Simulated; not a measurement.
# C5H4FNSi at 2 levels of theory: results, times and hardware

C5H4FNSi (SMILES N#CC1=CC(F)=C[SiH2]1) has 12 atoms, and is taken here as neutral and with spin multiplicity 1. A run at the r²SCAN-D4/def2-SVP level (136 basis functions) finished in 6.3 s, on 2 threads of an AMD EPYC (Zen 3). Every run below took under ten seconds.

Neighbour distances include: Si–C 1.88 to 1.91 Å, C–F 1.34 Å, C–N 1.15 Å, C–C 1.34 to 1.45 Å. Single points, computed with an electronic-structure code. Hardware for each run: 2 threads of an AMD EPYC (Zen 3).
- r²SCAN-D4 (def2-SVP, 136 functions; no search from other starts): 6.3 s; energy −636.40663 hartree, HOMO–LUMO gap 3.07 eV
- HF (STO-3G, 48 functions): 0.75 s; energy −626.67721 hartree

No cost ratio is given, since the runs differ in settings.

The r²SCAN-D4/def2-SVP run was launched with `dft run input.yaml --threads 2 --pin off --max-ram 5220MiB --events-out events.jsonl --progress --plain --runs-dir runs`.

Each time is the wall time of a single run on a shared host, where other jobs can slow it. The times of the program are those of a development build of December 2026. Unless noted, its times include a search for a lower state from other starts. The results hold for the settings shown, and need not be converged.
